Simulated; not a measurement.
C5H11FS at 3 levels of theory: results, times and hardware

C5H11FS (SMILES CCC(C)(F)SC) has 18 atoms, and is taken here as neutral and with spin multiplicity 1. A run at the CCSD(T)/def2-SVP level (157 basis functions) finished in 57 s, on 4 threads of an Arm Neoverse V1. Every run below took under a minute.

Neighbour distances: C–S 1.82 to 1.84 Å, C–F 1.40 Å, C–C 1.52 to 1.53 Å, C–H 1.10 Å. Single points, computed with an electronic-structure code. Each one ran with 4 threads of an Arm Neoverse V1.

Method   Basis                       Energy (hartree)  Correlation energy (hartree)  Wall time  Notes
MP2      def2-TZVPP (382 functions)  −694.14768        −1.30647                      14 s       11 frozen orbitals
CCSD(T)  def2-SVP (157 functions)    −693.51549        −1.15213                      57 s       11 frozen orbitals

No cost ratio is given, since the runs differ in settings.

Another geometry was used too. Neighbour distances: C–S 1.82 to 1.85 Å, C–F 1.38 Å, C–C 1.52 to 1.53 Å, C–H 1.09 Å. Single point, computed with an electronic-structure code. Settings: def2-SVP (157 functions); no search from other starts. r²SCAN-D4 took 2.7 s on 4 threads of an Arm Neoverse V1. Result: energy −694.65569 hartree.

The CCSD(T)/def2-SVP run was launched with:
    dft run input.yaml --threads 4 --pin off --max-ram 7830MiB --events-out events.jsonl --progress --plain --runs-dir runs

Times are wall-clock times, each measured once on a shared host, where other jobs can slow it. The times of the program are those of a development build of December 2026. Unless noted, its times include a search for a lower state from other starts. Results belong to these settings; their convergence is not shown here.
